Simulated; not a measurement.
# Timings for C3H10AlNSi: HF and B3LYP

C3H10AlNSi (SMILES CN1[CH2][AlH][SiH]1C) has 16 atoms, and is taken here as neutral and with spin multiplicity 1. A geometry optimisation at the B3LYP-D4/STO-3G level (48 basis functions) took 45 s, on 1 thread of an Arm Neoverse V2. Every run below took under a minute.

Neighbour distances at the start include: Al–Si 2.31 Å, Si–N 1.81 Å, Si–C 1.87 Å, Al–C 1.98 Å. Geometry optimisations, computed with an electronic-structure code. Settings: STO-3G (48 functions).
- HF: 31 s on 1 thread of an Arm Neoverse V1; energy −696.42423 hartree, dipole 2.85 D
- B3LYP-D4 (no search from other starts): 45 s on 1 thread of an Arm Neoverse V2; energy −698.63940 hartree, dipole 2.31 D

No ratio is drawn from the two times, since the runs differ in hardware and settings.

The B3LYP-D4 run was launched with `dft run input.yaml --threads 1 --pin off --max-ram 2048MiB --backend cpu --events-out ev --progress --plain --runs-dir out`.

Times are wall-clock times, each measured once on a shared host, where other jobs can slow it. The program was a development build of December 2026, and later builds may differ in speed. Unless noted, its times include a search for a lower state from other starts. The results hold for the settings shown, and need not be converged.
